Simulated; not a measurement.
In3Ga2: results and run times by method

In3Ga2 has 5 atoms, and is taken here as neutral and with spin multiplicity 2. A run at the RPA@PBE/def2-TZVP level (246 basis functions) took 25 s, on 4 threads of an Arm Neoverse V1, building on an earlier run.

Neighbour distances: In–In 2.91 Å, In–Ga 2.71 to 2.90 Å, Ga–Ga 2.45 Å. Single points, run with an electronic-structure code. Settings: def2-TZVP (246 functions); unrestricted; no search from other starts; core potential; started from an earlier run. Hardware for each run: 4 threads of an Arm Neoverse V1.

Method      Energy (hartree)  Correlation energy (hartree)  Dipole (D)  Wall time  Notes
PBE-D4      −4419.67140       –                             1.13        11 s       also forces
r²SCAN-D4   −4420.40579       –                             –           66 s
HSE06-D4    −4419.71398       –                             –           24 s
PBE0-D4     −4419.71550       –                             –           27 s
r²SCANh-D4  −4420.33832       –                             –           2.5 min
MP2         −4415.44272       −1.26946                      –           36 s       30 frozen orbitals
RPA@PBE     −4415.86127       −1.79287                      –           25 s       30 frozen orbitals

No ratio to PBE-D4 is drawn for the higher levels, since the runs differ in settings. ⟨S²⟩ of the unrestricted determinant reaches 1.98, against 0.75 for a pure spin state.

The RPA@PBE run was launched with:
    dft run in.yaml --threads 4 --pin off --events-out ev --progress --plain --max-ram 4787MiB

Each time is the wall time of a single run on a shared host, where other jobs can slow it. The times of the program are those of a development build of December 2026. The results hold for the settings shown, and need not be converged.
